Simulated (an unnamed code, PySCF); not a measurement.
# The cost of calculations on C3H12GeHfO4

C3H12GeHfO4 has 21 atoms, and is taken here as neutral and with spin multiplicity 1.

Neighbour distances include: Hf–O 1.93 to 1.95 Å, Ge–O 1.76 Å, C–O 1.38 Å, Ge–H 1.54 Å. Single points, computed with the unnamed code. Settings: def2-TZVPP; core potential. Hardware for each run: one NVIDIA H100 GPU and 4 threads of an AMD EPYC 7R13 (Zen 3).

| Method | Energy (hartree) | Dipole (D) | Wall time | Notes |
| --- | --- | --- | --- | --- |
| PBE-D4 | −2547.12052 | 0.51 | 5.3 s | also forces |
| r²SCAN-D4 | −2547.69261 | 0.48 | 5.8 s | also forces |
| B3LYP-D4 | −2547.99990 | 0.46 | 4.8 s | also forces |
| PBE0-D4 | −2547.15703 | 0.44 | 5.6 s | also forces |
| ωB97M-V | −2547.53469 | 0.42 | 7.8 s | also forces |
| B2PLYP | −2547.12303 | – | 6.0 s |  |
| MP2 | −2545.39473 | – | 4.4 s |  |
| CCSD(T) | −2545.51809 | – | 84 s |  |

No ratio to PBE-D4 is drawn for the higher levels, because of different settings or a GPU on a shared host.

Neighbour distances include: Hf–O 1.93 to 1.95 Å, Ge–O 1.76 Å, C–O 1.38 Å, Ge–H 1.54 Å. Single points, run with PySCF 2.14.0. Settings: def2-TZVPP (489 functions); density fitting; core potential. Hardware for each run: 4 threads of an Intel Xeon 6975P-C (Granite Rapids).

| Method | Energy (hartree) | HOMO–LUMO gap (eV) | Dipole (D) | Notes |
| --- | --- | --- | --- | --- |
| PBE-D4 | −2547.12073 | 5.28 | 0.51 |  |
| r²SCAN-D4 | −2547.69279 | 6.02 | 0.48 |  |
| B3LYP-D4 | −2548.00009 | 7.05 | 0.46 |  |
| PBE-QIDH | −2546.59484 | – | – | 21 frozen orbitals |

The PBE-QIDH run was launched with `python input.py`.

Times are wall-clock times, each measured once on a host shared with other jobs, which makes it rough. Other jobs may have used the GPU too. The times of the unnamed code are those of a development build of December 2026. Unless noted, its times include a search for a lower state from other starts. Results belong to these settings; their convergence is not shown here.
